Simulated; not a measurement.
# How long does CCSD(T) take for Ba4?

Ba4 has 4 atoms, and is taken here with a charge of −1 and with spin multiplicity 4, which need not be its ground state. A run at the CCSD(T)/def2-SVPD level (132 basis functions) needed 3.3 min, on 4 threads of an Arm Neoverse V2, building on an earlier run. Every run below took under five minutes.

Neighbour distances: Ba–Ba 4.13 to 4.66 Å. Single points, computed with an electronic-structure code. Settings: unrestricted; no search from other starts; core potential; started from an earlier run. Each one ran with 4 threads of an Arm Neoverse V2.

| Method | Basis | Energy (hartree) | Correlation energy (hartree) | Wall time | Notes |
| --- | --- | --- | --- | --- | --- |
| LDA | def2-TZVPD (160 functions) | −101.63045 | – | 6.0 s |  |
| PBE | def2-TZVPD (160 functions) | −101.97956 | – | 14 s |  |
| r²SCAN | def2-TZVPD (160 functions) | −101.92649 | – | 34 s |  |
| HSE06 | def2-TZVPD (160 functions) | −101.88552 | – | 15 s |  |
| PBE0 | def2-TZVPD (160 functions) | −101.88714 | – | 14 s |  |
| ωB97M-V | def2-TZVPD (160 functions) | −101.56818 | – | 93 s |  |
| B2PLYP | def2-TZVPD (160 functions) | −101.50655 | – | 42 s | no frozen orbitals |
| MP2 | def2-TZVPD (160 functions) | −101.03267 | −0.61425 | 4.5 s | no frozen orbitals |
| RPA@PBE | def2-TZVPD (160 functions) | −101.49700 | −1.15526 | 15 s | no frozen orbitals |
| CCSD(T) | def2-SVPD (132 functions) | −100.84997 | −0.53366 | 3.3 min | no frozen orbitals |

No ratio to PBE/def2-TZVPD is drawn for the higher levels, because of different settings or a start from an earlier run. The highest filled level lies above zero in at least one run, where the extra charge is then held only by the finite basis. ⟨S²⟩ of the unrestricted determinant reaches 5.81, against 3.75 for a pure spin state. The T1 diagnostic reaches 0.095, so coupled cluster is less dependable here than usual.

The CCSD(T)/def2-SVPD run was launched with `dft run in.yaml --threads 4 --pin off --events-out ev --progress --plain --max-ram 3916MiB`.

Times are wall-clock times, each measured once on a host shared with other jobs, which makes it rough. The times of the program are those of a development build of December 2026. Results belong to these settings; their convergence is not shown here.
